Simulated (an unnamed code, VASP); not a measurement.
# SrIBr: PBEsol and r²SCAN

The system is a crystal of composition SrIBr. A relaxation of cell and atoms at the r²SCAN+rVV10 level (6 atoms, 6×6×4 k mesh) took 59 s in the unnamed code, on 2 threads of an Arm Neoverse V2.

Starting cell: 6 atoms, space group P6_3/mmc, edges of 5.524, 5.524 and 7.725 Å, angles of 90°, 90° and 120°, 34.02 Å³ per atom. Relaxation of cell and atoms, computed with the unnamed code. Settings: plane waves to 500 eV with PAW; a 6×6×4 k mesh; no spin polarisation. r²SCAN+rVV10 took 59 s on 2 threads of an Arm Neoverse V2. Result: relaxed volume 34.97 Å³/atom, gap 0.57 eV.

The cell is the same as at the start above. Single point with forces and stress, run with VASP 6.6.1. Settings: plane waves to 500 eV with PAW (Br, I, Sr_sv); a 6×6×2 k mesh; no spin polarisation; PBEsol. Result: gap 0.08 eV, pressure 0.1 GPa.

The r²SCAN+rVV10 run was launched with `dft run input.yaml --threads 2 --pin off --max-ram 2211MiB --backend cpu --events-out ev --progress --plain --runs-dir out`.

Times are wall-clock times, each measured once on a host shared with other jobs, which makes it rough. The unnamed code was a development build of December 2026, and later builds may differ in speed. Gaps are read on the k mesh, which can miss the band edges. Results belong to these settings; their convergence is not shown here.
